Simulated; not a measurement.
What HF and r²SCAN cost for C4H3NOSe

C4H3NOSe (SMILES C[Se]C(=C=O)C#N) has 10 atoms, and is taken here as neutral and with spin multiplicity 1. A run at the r²SCAN-D4/def2-SVP level (131 basis functions) took 0.76 s, on 4 threads of an Intel Xeon 6975P-C (Granite Rapids).

Neighbour distances include: C–Se 1.96 Å, C–O 1.16 Å, C–N 1.15 Å, C–C 1.30 to 1.39 Å. Single points, run with an electronic-structure code. Each run used 4 threads of an Intel Xeon 6975P-C (Granite Rapids).

Method     Basis                     Energy (hartree)  Wall time  Notes
r²SCAN-D4  def2-SVP (131 functions)  −2685.03618       0.76 s     no search from other starts
HF         STO-3G (51 functions)     −2652.41921       0.14 s

No cost ratio is given, since the runs differ in settings.

The r²SCAN-D4/def2-SVP run was launched with:
    dft run input.yaml --threads 4 --pin off --max-ram 7830MiB --events-out events.jsonl --progress --plain --runs-dir runs

Each time is the wall time of a single run on a shared host, where other jobs can slow it. The program was a development build of December 2026, and later builds may differ in speed. Unless noted, its times include a search for a lower state from other starts. Results belong to these settings; their convergence is not shown here.
